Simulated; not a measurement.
What PBE and CCSD(T) cost for B3H5O7

B3H5O7 has 15 atoms, and is taken here as neutral and with spin multiplicity 1. A run at the CCSD(T)/def2-SVP level (165 basis functions) needed 76 s, on 4 threads of an AMD EPYC 7R43 (Zen 3), building on an earlier run.

Neighbour distances: O–O 1.47 Å, B–O 1.35 to 1.40 Å, O–H 0.97 to 0.98 Å, B–H 1.21 Å. Single points, computed with an electronic-structure code. Settings: no search from other starts. Each one ran with 4 threads of an AMD EPYC 7R43 (Zen 3).

Method     Basis                      Energy (hartree)  Correlation energy (hartree)  HOMO–LUMO gap (eV)  Wall time  Notes
PBE-D4     def2-TZVP (340 functions)  −604.05881        –                             5.14                3.6 s      started from an earlier run
r²SCAN-D4  def2-TZVP (340 functions)  −604.41979        –                             5.84                6.5 s      started from an earlier run
HF         STO-3G (55 functions)      −593.31332        –                             18.55               0.30 s
B3LYP-D4   def2-TZVP (340 functions)  −604.74562        –                             7.67                6.5 s      started from an earlier run
BHLYP-D4   def2-TZVP (340 functions)  −604.43732        –                             11.22               7.5 s      started from an earlier run
ωB97X-V    def2-TZVP (340 functions)  −604.51446        –                             13.11               14 s       started from an earlier run
MP2        def2-TZVP (340 functions)  −603.51869        −1.92411                      –                   9.0 s      10 frozen orbitals; started from an earlier run
RPA@PBE    def2-TZVP (340 functions)  −604.40927        −2.93761                      –                   12 s       10 frozen orbitals; started from an earlier run
CCSD(T)    def2-SVP (165 functions)   −602.48187        −1.61256                      –                   76 s       10 frozen orbitals; started from an earlier run

No ratio to PBE-D4/def2-TZVP is drawn for the higher levels, because of different settings or a start from an earlier run.

The CCSD(T)/def2-SVP run was launched with:
    dft run in.yaml --threads 4 --pin off --events-out ev --progress --plain --max-ram 4787MiB

Each time is the wall time of a single run on a host shared with other jobs, which makes it rough. The program was a development build of December 2026, and later builds may differ in speed. Results belong to these settings; their convergence is not shown here.
